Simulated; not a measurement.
# W2O4 at 8 levels of theory: results, times and hardware

W2O4 has 6 atoms, and is taken here with a charge of +1 and with spin multiplicity 2. A run at the CCSD(T)/def2-SVP level (120 basis functions) finished in 2.4 min, on 4 threads of an Arm Neoverse V2, building on an earlier run. Every run below took under five minutes.

Neighbour distances: W–W 2.70 Å, W–O 1.67 to 2.00 Å. Single points, computed with an electronic-structure code. Settings: unrestricted; no search from other starts; core potential; started from an earlier run. Hardware for each run: 4 threads of an Arm Neoverse V2.

| Method | Basis | Energy (hartree) | Correlation energy (hartree) | Wall time | Notes |
| --- | --- | --- | --- | --- | --- |
| PBE-D4 | def2-TZVP (204 functions) | −434.90149 | – | 5.0 s | also forces |
| r²SCAN-D4 | def2-TZVP (204 functions) | −435.02451 | – | 13 s |  |
| HSE06-D4 | def2-TZVP (204 functions) | −434.71526 | – | 7.5 s |  |
| PBE0-D4 | def2-TZVP (204 functions) | −434.72742 | – | 8.0 s |  |
| ωB97M-V | def2-TZVP (204 functions) | −434.78765 | – | 62 s |  |
| B2PLYP | def2-TZVP (204 functions) | −434.63216 | – | 11 s | 4 frozen orbitals |
| MP2 | def2-TZVP (204 functions) | −433.85346 | −1.69630 | 7.0 s | 4 frozen orbitals |
| CCSD(T) | def2-SVP (120 functions) | −433.15697 | −1.43046 | 2.4 min | 4 frozen orbitals |

No ratio to PBE-D4/def2-TZVP is drawn for the higher levels, since the runs differ in settings. ⟨S²⟩ of the unrestricted determinant reaches 2.10, against 0.75 for a pure spin state. The T1 diagnostic reaches 0.059, so coupled cluster is less dependable here than usual.

The CCSD(T)/def2-SVP run was launched with `dft run in.yaml --threads 4 --pin off --events-out ev --progress --plain --max-ram 4787MiB`.

Times are wall-clock times, each measured once on a shared host, where other jobs can slow it. The program was a development build of December 2026, and later builds may differ in speed. The results hold for the settings shown, and need not be converged.
